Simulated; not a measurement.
# What HF and r²SCAN cost for CAlOSe

CAlOSe (SMILES [O-][Al+][C]=[Se]) has 4 atoms, and is taken here as neutral and with spin multiplicity 2. A run at the r²SCAN-D4/def2-SVP level (78 basis functions) needed 1.9 s, on 2 threads of an Intel Xeon at 2.7 GHz. Every run below took under ten seconds.

Neighbour distances: C–Se 1.71 Å, Al–O 1.57 Å, Al–C 1.96 Å. Single points, computed with an electronic-structure code. Settings: unrestricted. Hardware for each run: 2 threads of an Intel Xeon at 2.7 GHz.
- r²SCAN-D4 (def2-SVP, 78 functions; no search from other starts): 1.9 s; energy −2756.67493 hartree
- HF (STO-3G, 37 functions): 3.6 s; energy −2723.67249 hartree

No ratio is drawn from the two times, since the runs differ in settings. ⟨S²⟩ of the unrestricted determinant reaches 1.33, against 0.75 for a pure spin state.

The r²SCAN-D4/def2-SVP run was launched with `dft run input.yaml --threads 2 --pin off --max-ram 4350MiB --events-out events.jsonl --progress --plain --runs-dir runs`.

Each time is the wall time of a single run on a host shared with other jobs, which makes it rough. The program was a development build of December 2026, and later builds may differ in speed. Unless noted, its times include a search for a lower state from other starts. The results hold for the settings shown, and need not be converged.
